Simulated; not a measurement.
# The cost of calculations on C3H4O4S

C3H4O4S (SMILES O=S1(=O)C=COCO1) has 12 atoms, and is taken here as neutral and with spin multiplicity 1. A run at the CCSD(T)/def2-SVP level (136 basis functions) finished in 36 s, on 4 threads of an Arm Neoverse V1. Every run below took under a minute.

Neighbour distances include: S–O 1.45 to 1.68 Å, C–S 1.76 Å, C–O 1.34 to 1.43 Å, C–C 1.35 Å. Single points, computed with an electronic-structure code. Hardware for each run: 4 threads of an Arm Neoverse V1.
- MP2 (def2-TZVPP, 315 functions; 12 frozen orbitals): 9.9 s; energy −814.62727 hartree, correlation energy −1.60570 hartree
- CCSD(T) (def2-SVP, 136 functions; 12 frozen orbitals): 36 s; energy −813.66073 hartree, correlation energy −1.34454 hartree

No ratio is drawn from the two times, since the runs differ in settings.

Another geometry was used too. Neighbour distances include: S–O 1.42 to 1.64 Å, C–S 1.77 Å, C–O 1.34 to 1.41 Å, C–C 1.33 Å. Single point, computed with an electronic-structure code. Settings: def2-SVP (136 functions); no search from other starts. r²SCAN-D4 took 2.2 s on 4 threads of an Arm Neoverse V1. Result: energy −815.02825 hartree.

The CCSD(T)/def2-SVP run was launched with `dft run input.yaml --threads 4 --pin off --max-ram 7830MiB --events-out events.jsonl --progress --plain --runs-dir runs`.

Each time is the wall time of a single run on a host shared with other jobs, which makes it rough. The times of the program are those of a development build of December 2026. Unless noted, its times include a search for a lower state from other starts. Results belong to these settings; their convergence is not shown here.
